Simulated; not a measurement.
What r²SCAN and CCSD(T) cost for C5H3NS2

C5H3NS2 (SMILES N#Cc1cscc1S) has 11 atoms, and is taken here as neutral and with spin multiplicity 1. A run at the CCSD(T)/def2-SVP level (135 basis functions) took 48 s, on 2 threads of an Arm Neoverse V1.

Neighbour distances include: C–S 1.71 to 1.77 Å, C–N 1.16 Å, C–C 1.37 to 1.45 Å, S–H 1.35 Å. Single points, run with an electronic-structure code. Each one ran with 2 threads of an Arm Neoverse V1.

Method   Basis                       Energy (hartree)  Correlation energy (hartree)  Wall time  Notes
MP2      def2-TZVPP (312 functions)  −1041.98895       −1.31250                      23 s       16 frozen orbitals
CCSD(T)  def2-SVP (135 functions)    −1041.26879       −1.14970                      48 s       16 frozen orbitals

No ratio is drawn from the two times, since the runs differ in settings.

Another geometry was used too. Neighbour distances include: C–S 1.71 to 1.76 Å, C–N 1.15 Å, C–C 1.36 to 1.43 Å, S–H 1.33 Å. Single point, run with an electronic-structure code. Settings: def2-SVP (135 functions); no search from other starts. r²SCAN-D4 took 4.2 s on 2 threads of an Arm Neoverse V1. Result: energy −1042.81653 hartree, HOMO–LUMO gap 3.70 eV.

The CCSD(T)/def2-SVP run was launched with:
    dft run input.yaml --threads 2 --pin off --max-ram 5220MiB --events-out events.jsonl --progress --plain --runs-dir runs

Times are wall-clock times, each measured once on a shared host, where other jobs can slow it. The times of the program are those of a development build of December 2026. Unless noted, its times include a search for a lower state from other starts. Results belong to these settings; their convergence is not shown here.
